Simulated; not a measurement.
# The cost of calculations on CH4BClSi

CH4BClSi (SMILES Cl[SiH]1BC1) has 8 atoms, and is taken here as neutral and with spin multiplicity 3, which need not be its ground state. A run at the PBE-QIDH/def2-TZVPD level (199 basis functions) finished in 32 s, on 2 threads of an Arm Neoverse V2. Every run below took under five minutes.

Neighbour distances include: Si–Cl 2.05 Å, Si–C 2.04 Å, B–Si 1.88 Å, B–C 1.48 Å. Single point with forces, run with an electronic-structure code. Settings: ANO-RCC-VTZP (184 functions); unrestricted. HSE06-D4 took 3.3 min on 2 threads of an Arm Neoverse V2. Result: energy −816.65404 hartree, dipole 1.74 D.

Another geometry was used too. Neighbour distances include: Si–Cl 1.96 Å, Si–C 1.90 Å, B–Si 1.77 Å, B–C 1.48 Å. The geometry need not be a minimum. Single point with forces, run with an electronic-structure code. Settings: def2-TZVPD (199 functions); unrestricted. PBE-QIDH (12 frozen orbitals) took 32 s on 2 threads of an Arm Neoverse V2. Result: energy −814.37541 hartree.

The PBE-QIDH/def2-TZVPD run was launched with `dft run in.yaml --threads 2 --pin off --events-out ev --progress --plain --max-ram 4352MiB`.

Times are wall-clock times, each measured once on a shared host, where other jobs can slow it. The program was a development build of December 2026, and later builds may differ in speed. Unless noted, its times include a search for a lower state from other starts. The results hold for the settings shown, and need not be converged.
